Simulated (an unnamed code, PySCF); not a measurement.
# How long does B3LYP take for C2Cl3F3?

C2Cl3F3 (SMILES FC(F)(Cl)C(F)(Cl)Cl) has 8 atoms, and is taken here as neutral and with spin multiplicity 3, which need not be its ground state. A run at the B3LYP-D4/def2-TZVP level (266 basis functions) took 10 min in PySCF, on 4 threads of an Arm Neoverse V2.

Neighbour distances: C–Cl 1.77 to 1.78 Å, C–F 1.34 to 1.35 Å, C–C 1.57 Å. Single point, computed with PySCF 2.14.0. Settings: def2-TZVP (266 functions); unrestricted; density fitting. B3LYP-D4 took 10 min on 4 threads of an Arm Neoverse V2. Result: energy −1756.35659 hartree, dipole 0.70 D.

Another geometry was used too. Neighbour distances: C–Cl 1.75 to 1.76 Å, C–F 1.33 to 1.34 Å, C–C 1.56 Å. Single point with forces, run with the unnamed code. Settings: pcseg-2 (252 functions); unrestricted; revPBE. Result: energy −1755.95425 hartree, dipole 0.55 D.

The B3LYP-D4/def2-TZVP run was launched with `python input.py`.

Each time is the wall time of a single run on a host shared with other jobs, which makes it rough. The unnamed code was a development build of December 2026. Results belong to these settings; their convergence is not shown here.
